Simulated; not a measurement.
C6H5CoO3: results and run times by method

C6H5CoO3 has 15 atoms, and is taken here as neutral and with spin multiplicity 3, which need not be its ground state. A run at the PBE0-D4/def2-TZVP level (354 basis functions) finished in 25 s, on 4 threads of an AMD EPYC 7B13 (Zen 3), building on an earlier run. Every run below took under a minute.

Neighbour distances: Co–C 1.82 to 2.20 Å, C–O 1.15 Å, C–C 1.40 to 1.43 Å, C–H 1.09 to 1.10 Å. Single points, run with an electronic-structure code. Settings: def2-TZVP (354 functions); unrestricted; no search from other starts; started from an earlier run. Each run used 4 threads of an AMD EPYC 7B13 (Zen 3).

Method     Energy (hartree)  Wall time
PBE-D4     −1839.59667       10 s
B97M-V     −1839.94701       36 s
r²SCAN-D4  −1840.07781       23 s
BHLYP-D4   −1839.93965       31 s
PBE0-D4    −1839.53924       25 s

No ratio to PBE-D4 is drawn for the higher levels, because of a start from an earlier run. ⟨S²⟩ of the unrestricted determinant reaches 2.19, against 2.00 for a pure spin state.

The PBE0-D4 run was launched with:
    dft run in.yaml --threads 4 --pin off --events-out ev --progress --plain --max-ram 4787MiB

Times are wall-clock times, each measured once on a host shared with other jobs, which makes it rough. The program was a development build of December 2026, and later builds may differ in speed. The results hold for the settings shown, and need not be converged.
